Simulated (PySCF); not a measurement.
# C7H6ClF at 3 levels of theory: results, times and hardware

C7H6ClF (SMILES Cc1cc(F)ccc1Cl) has 15 atoms, and is taken here as neutral and with spin multiplicity 1. An NMR calculation at the ωB97X-D/pcSseg-1 level (190 basis functions) needed 36 s in PySCF, on 1 thread of an Arm Neoverse V1. Every run below took under five minutes.

Neighbour distances: C–Cl 1.73 Å, C–F 1.35 Å, C–C 1.38 to 1.49 Å, C–H 1.08 to 1.09 Å. NMR calculations, run with PySCF 2.14.0 (with in-house routines). Settings: density fitting. Each run used 1 thread of an Arm Neoverse V1.

| Method | Basis | Mean C shielding (ppm) | Mean H shielding (ppm) | HOMO–LUMO gap (eV) | Wall time | Notes |
| --- | --- | --- | --- | --- | --- | --- |
| LC-ωPBE | ANO-RCC-VDZP (160 functions) | 72.4 | 26.72 | 11.14 | 65 s | continuum solvent, chloroform |
| PBE0 | MINI (55 functions) | 124.8 | 25.53 | 6.17 | 5.7 s |  |
| ωB97X-D | pcSseg-1 (190 functions) | 63.3 | 26.92 | 9.86 | 36 s |  |

No ratio to LC-ωPBE/ANO-RCC-VDZP is drawn for PBE0/MINI or ωB97X-D/pcSseg-1, since the runs differ in settings.

Each time is the wall time of a single run on a shared host, where other jobs can slow it. Results belong to these settings; their convergence is not shown here.
